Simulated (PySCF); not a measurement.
# C6H7NS at 2 levels of theory: results, times and hardware

C6H7NS (SMILES CN=Cc1cccs1) has 15 atoms, and is taken here as neutral and with spin multiplicity 1. An NMR calculation at the PBE0/pcSseg-1 level (178 basis functions) needed 45 s in PySCF, on 1 thread of an AMD EPYC. Every run below took under five minutes.

Neighbour distances: C–S 1.71 to 1.73 Å, C–N 1.27 to 1.43 Å, C–C 1.37 to 1.45 Å, C–H 1.09 to 1.11 Å. TDDFT calculation with polarisability, computed with PySCF 2.14.0 (with in-house routines). Settings: def2-SVPD (223 functions); density fitting; continuum solvent, chloroform. ωB97X-D (6 singlets) took 64 s on 1 thread of an AMD EPYC. Result: lowest singlet excitation 4.63 eV, HOMO–LUMO gap 8.58 eV.

The geometry is the same as above. NMR calculation, run with PySCF 2.14.0 (with in-house routines). Settings: pcSseg-1 (178 functions); density fitting; continuum solvent, chloroform. PBE0 took 45 s on 1 thread of an AMD EPYC. Result: mean C shielding 56.4 ppm, mean H shielding 25.33 ppm, HOMO–LUMO gap 5.23 eV.

Times are wall-clock times, each measured once on a shared host, where other jobs can slow it. The results hold for the settings shown, and need not be converged.
